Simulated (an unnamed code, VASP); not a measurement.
# Be32S31Cl at 2 levels of theory: results, times and hardware

The system is a supercell of composition Be32S31Cl. A run at the HSE06 level (64 atoms, 1×1×1 shifted k mesh) needed 9.7 min in VASP, with 4 MPI ranks on an Intel Xeon Platinum 8375C (Ice Lake).

Cell: 64 atoms, edges of 9.676 Å, angles of 90°, 14.15 Å³ per atom. Single point with forces, stress and populations, computed with VASP 6.6.1. Settings: plane waves to 400 eV with PAW (Be, Cl, S); a 1×1×1 shifted k mesh; spin-polarised; symmetry off. HSE06 (PRECFOCK = Fast) took 9.7 min with 4 MPI ranks on an Intel Xeon Platinum 8375C (Ice Lake). Result: pressure 0.8 GPa, largest force 0.066 eV/Å, net moment 0.98 μB.

The time of HSE06 includes a first step with PBE, which took 2.3 min.

Starting cell: 64 atoms, edges of 9.676 Å, angles of 90°, 14.15 Å³ per atom. Its atoms' positions may differ from those above. Relaxation of the atoms, run with the unnamed code. Further output: populations. Settings: plane waves to 420 eV with PAW; a 1×1×1 shifted k mesh; spin-polarised; symmetry off; PBEsol. Result: gap 0.16 eV, net moment 1.00 μB.

Each step of the HSE06 run was launched with `mpirun -np 4 vasp_std > vasp.out`.

Times are wall-clock times, each measured once on a host shared with other jobs, which makes it rough. Gaps lie between the cell's highest filled and lowest empty level on the k mesh. The results hold for the settings shown, and need not be converged.
